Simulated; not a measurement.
# The cost of calculations on C3H5ClF2

C3H5ClF2 (SMILES FC(F)CCCl) has 11 atoms, and is taken here as neutral and with spin multiplicity 1. A run at the r²SCAN-D4/def2-SVP level (113 basis functions) needed 2.3 s, on 2 threads of an Arm Neoverse V2. Every run below took under ten seconds.

Neighbour distances: C–Cl 1.78 Å, C–F 1.35 to 1.36 Å, C–C 1.52 Å, C–H 1.09 to 1.10 Å. Single points, computed with an electronic-structure code. Each one ran with 2 threads of an Arm Neoverse V2.

| Method | Basis | Energy (hartree) | Wall time | Notes |
| --- | --- | --- | --- | --- |
| r²SCAN-D4 | def2-SVP (113 functions) | −776.64676 | 2.3 s | no search from other starts |
| HF | STO-3G (39 functions) | −765.78967 | 0.16 s |  |

No cost ratio is given, since the runs differ in settings.

The r²SCAN-D4/def2-SVP run was launched with `dft run input.yaml --threads 2 --pin off --max-ram 4350MiB --events-out events.jsonl --progress --plain --runs-dir runs`.

Times are wall-clock times, each measured once on a shared host, where other jobs can slow it. The program was a development build of December 2026, and later builds may differ in speed. Unless noted, its times include a search for a lower state from other starts. The results hold for the settings shown, and need not be converged.
